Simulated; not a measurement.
# Timings for InCl3: PBE, CCSD(T) and more

InCl3 has 4 atoms, and is taken here with a charge of −1 and with spin multiplicity 2. A run at the CCSD(T)/def2-SVP level (80 basis functions) took 13 s, on 1 thread of an Intel Xeon Platinum 8488C (Sapphire Rapids). Every run below took under a minute.

Neighbour distances: In–Cl 2.50 Å. Single points, run with an electronic-structure code. Settings: def2-SVP (80 functions); unrestricted; core potential. Each one ran with 1 thread of an Intel Xeon Platinum 8488C (Sapphire Rapids).

| Method | Energy (hartree) | Correlation energy (hartree) | Wall time | Notes |
| --- | --- | --- | --- | --- |
| BLYP | −1570.45983 | – | 2.0 s |  |
| PBE | −1569.95801 | – | 3.9 s |  |
| r²SCAN | −1570.52003 | – | 5.4 s |  |
| HF | −1567.50583 | – | 1.5 s |  |
| B3LYP | −1570.63288 | – | 3.6 s |  |
| PBE0-D4 | −1570.07985 | – | 3.9 s |  |
| ωB97M-V | −1570.41335 | – | 13 s |  |
| B2PLYP | −1569.80400 | – | 4.8 s | 19 frozen orbitals |
| MP2 | −1567.96651 | −0.46068 | 1.9 s | 19 frozen orbitals |
| RPA@PBE | −1568.21855 | −0.76434 | 3.6 s | 19 frozen orbitals |
| CCSD(T) | −1568.01669 | −0.51086 | 13 s | 19 frozen orbitals |

No ratio to PBE is drawn for the higher levels, because of different settings or searches for a lower state. MP2 gives 90 % of the correlation energy of CCSD(T).

The CCSD(T) run was launched with `dft run job.yaml --threads 1 --pin off --max-ram 3480MiB --events-out events.jsonl --progress --plain --runs-dir runs`.

Times are wall-clock times, each measured once on a shared host, where other jobs can slow it. The times of the program are those of a development build of December 2026. Unless noted, its times include a search for a lower state from other starts. Results belong to these settings; their convergence is not shown here.
